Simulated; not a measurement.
# C4H7Br: results and run times by method

C4H7Br (SMILES CC1CC1Br) has 12 atoms, and is taken here as neutral and with spin multiplicity 1. A run at the CCSD(T)/def2-TZVPP level (270 basis functions) took 5.3 min, on 4 threads of an Intel Xeon Platinum 8175M (Skylake). Every run below took under ten minutes.

Neighbour distances: C–Br 1.91 Å, C–C 1.49 to 1.50 Å, C–H 1.08 to 1.09 Å. Single points, run with an electronic-structure code. Hardware for each run: 4 threads of an Intel Xeon Platinum 8175M (Skylake).

| Method | Basis | Energy (hartree) | Correlation energy (hartree) | HOMO–LUMO gap (eV) | Dipole (D) | Wall time | Notes |
| --- | --- | --- | --- | --- | --- | --- | --- |
| PBE-D4 | def2-TZVPP (270 functions) | −2730.22807 | – | 5.32 | 2.07 | 5.5 s | also forces |
| r²SCAN-D4 | def2-TZVPP (270 functions) | −2730.71280 | – | 5.84 | 2.20 | 8.5 s | also forces |
| B3LYP-D4 | def2-TZVPP (270 functions) | −2730.87123 | – | 7.09 | 2.11 | 11 s | also forces |
| PBE0-D4 | def2-TZVPP (270 functions) | −2730.34280 | – | 7.59 | – | 8.0 s |  |
| ωB97X-V | def2-TZVPP (270 functions) | −2730.54771 | – | 12.15 | – | 14 s |  |
| B2PLYP | def2-TZVPP (270 functions) | −2730.28902 | – | – | – | 15 s | 13 frozen orbitals |
| MP2 | def2-QZVPP (527 functions) | −2729.36221 | −1.31758 | – | – | 56 s | 13 frozen orbitals |
| CCSD(T) | def2-TZVPP (270 functions) | −2729.02434 | −1.03617 | – | – | 5.3 min | 13 frozen orbitals |

With matching settings and hardware, r²SCAN-D4/def2-TZVPP took about 1.5 times as long as PBE-D4/def2-TZVPP, and B3LYP-D4/def2-TZVPP about 1.9 times. No ratio to PBE-D4/def2-TZVPP is drawn for the other higher levels, since the runs differ in settings.

The CCSD(T)/def2-TZVPP run was launched with `dft run in.yaml --threads 4 --pin off --events-out ev --progress --plain --max-ram 10444MiB`.

Each time is the wall time of a single run on a shared host, where other jobs can slow it. The times of the program are those of a development build of December 2026. Unless noted, its times include a search for a lower state from other starts. The results hold for the settings shown, and need not be converged.
